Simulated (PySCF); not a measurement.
# The cost of calculations on C5H6N2O

C5H6N2O (SMILES OCc1ccncn1) has 14 atoms, and is taken here as neutral and with spin multiplicity 1. An NMR calculation at the HSE06/pcSseg-1 level (166 basis functions) needed 27 s in PySCF, on 1 thread of an Arm Neoverse V1. Every run below took under a minute.

Neighbour distances include: C–O 1.40 Å, C–N 1.32 to 1.33 Å, C–C 1.38 to 1.50 Å, O–H 0.97 Å. NMR calculations, run with PySCF 2.14.0 (with in-house routines). Settings: pcSseg-1 (166 functions); density fitting. Each run used 1 thread of an Arm Neoverse V1.
- HSE06: 27 s; mean C shielding 47.6 ppm, mean H shielding 25.01 ppm, HOMO–LUMO gap 5.51 eV
- PBE0 (also field gradients): 18 s; mean C shielding 48.5 ppm, mean H shielding 24.99 ppm, HOMO–LUMO gap 6.29 eV

No cost ratio is given, since the runs differ in settings.

Each time is the wall time of a single run on a host shared with other jobs, which makes it rough. Results belong to these settings; their convergence is not shown here.
